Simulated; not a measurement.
# GdOF: results and run times by method

The system is a crystal of composition GdOF. A relaxation of cell and atoms at the r²SCAN level (6 atoms, 6×6×6 k mesh) needed 48 s, on 8 threads of an Arm Neoverse V1. Every run below took under a minute.

Starting cell: 6 atoms, space group R-3m, edges of 6.818 Å, angles of 33°, 13.95 Å³ per atom. Relaxations of cell and atoms, run with an electronic-structure code. Further output: populations. Settings: a 6×6×6 k mesh; spin-polarised.

| Method | Basis | Relaxed volume (Å³/atom) | Gap (eV) | Net moment (μB) | Wall time | Hardware | Notes |
| --- | --- | --- | --- | --- | --- | --- | --- |
| PBE+U | PAW, 420 eV | 14.22 | 4.65 | 14.00 | 17 s | 8 threads, Intel Xeon 6975P-C (Granite Rapids) | U = 4 eV on Gd; also fields on a grid |
| PBEsol+U | PAW, 420 eV | 13.66 | 4.60 | 14.00 | 12 s | 8 threads, Intel Xeon 6975P-C (Granite Rapids) | U = 6 eV on Gd |
| r²SCAN | PAW, 500 eV | 13.82 | 4.72 | 14.00 | 48 s | 8 threads, Arm Neoverse V1 |  |

No ratio to PBE+U is drawn for r²SCAN, since the runs differ in hardware and settings.

The r²SCAN run was launched with `dft run input.yaml --threads 8 --pin off --max-ram 14336MiB --backend cpu --events-out ev --progress --plain --runs-dir out`.

Times are wall-clock times, each measured once on a host shared with other jobs, which makes it rough. The program was a development build of December 2026, and later builds may differ in speed. Gaps are read on the k mesh, which can miss the band edges. Some runs may not have reached the lowest state. Results belong to these settings; their convergence is not shown here.
